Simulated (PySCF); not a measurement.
# Timings for C6H4OS3: ωB97X-D and PBE0

C6H4OS3 (SMILES Oc1cc2scc(S)c2s1) has 14 atoms, and is taken here as neutral and with spin multiplicity 1. A run at the PBE0/def2-SVP level (172 basis functions) needed 10 s in PySCF, on 1 thread of an Arm Neoverse V2. Every run below took under a minute.

Neighbour distances include: C–S 1.73 to 1.76 Å, C–O 1.35 Å, C–C 1.36 to 1.42 Å, S–H 1.33 Å. NMR calculation, computed with PySCF 2.14.0 (with in-house routines). Settings: pcSseg-1 (211 functions); density fitting; continuum solvent, benzene. ωB97X-D took 39 s on 1 thread of an Arm Neoverse V2. Result: mean C shielding 52.1 ppm, mean H shielding 26.18 ppm, HOMO–LUMO gap 8.53 eV.

The geometry is the same as above. Single point, run with PySCF 2.14.0 (with in-house routines). Settings: def2-SVP (172 functions); density fitting; continuum solvent, benzene. PBE0 took 10 s on 1 thread of an Arm Neoverse V2. Result: energy −1499.46915 hartree, HOMO–LUMO gap 5.22 eV, dipole 2.35 D.

Each time is the wall time of a single run on a shared host, where other jobs can slow it. The results hold for the settings shown, and need not be converged.
